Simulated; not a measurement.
# How long does r²SCAN take for AlSiNH2F2?

AlSiNH2F2 (SMILES N=[SiH][Al]([F])[F]) has 7 atoms, and is taken here as neutral and with spin multiplicity 1. A run at the r²SCAN-D4/def2-SVP level (88 basis functions) took 5.4 s, on 1 thread of an Intel Xeon at 2.5 GHz (Skylake/Cascade Lake). Every run below took under ten seconds.

Neighbour distances include: Al–Si 2.41 Å, Al–F 1.66 Å, Si–N 1.62 Å, Si–H 1.47 Å. Single points, computed with an electronic-structure code. Hardware for each run: 1 thread of an Intel Xeon at 2.5 GHz (Skylake/Cascade Lake).
- r²SCAN-D4 (def2-SVP, 88 functions; no search from other starts): 5.4 s; energy −787.13975 hartree
- HF (STO-3G, 35 functions): 1.3 s; energy −775.59465 hartree

No cost ratio is given, since the runs differ in settings.

The r²SCAN-D4/def2-SVP run was launched with `dft run input.yaml --threads 1 --pin off --max-ram 2610MiB --events-out events.jsonl --progress --plain --runs-dir runs`.

Each time is the wall time of a single run on a shared host, where other jobs can slow it. The program was a development build of December 2026, and later builds may differ in speed. Unless noted, its times include a search for a lower state from other starts. The results hold for the settings shown, and need not be converged.
